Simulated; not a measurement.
# How long does r²SCAN take for CH2GeN?

CH2GeN (SMILES [N-]=[CH][GeH]) has 5 atoms, and is taken here with a charge of −1 and with spin multiplicity 3, which need not be its ground state. A run at the r²SCAN-D4/def2-SVPD level (94 basis functions) took 3.3 s, on 2 threads of an Arm Neoverse V1. Every run below took under ten seconds.

Neighbour distances: Ge–C 2.00 Å, C–N 1.23 Å, Ge–H 1.74 Å, C–H 1.12 Å. Single points, computed with an electronic-structure code. Settings: unrestricted. Hardware for each run: 2 threads of an Arm Neoverse V1.
- r²SCAN-D4 (def2-SVPD, 94 functions; no search from other starts): 3.3 s; energy −2170.62318 hartree
- HF (STO-3G, 30 functions): 0.18 s; energy −2143.81370 hartree

No ratio is drawn from the two times, since the runs differ in settings. ⟨S²⟩ of the unrestricted determinant reaches 2.27, against 2.00 for a pure spin state.

The r²SCAN-D4/def2-SVPD run was launched with `dft run input.yaml --threads 2 --pin off --max-ram 4350MiB --events-out events.jsonl --progress --plain --runs-dir runs`.

Times are wall-clock times, each measured once on a shared host, where other jobs can slow it. The times of the program are those of a development build of December 2026. Unless noted, its times include a search for a lower state from other starts. Results belong to these settings; their convergence is not shown here.
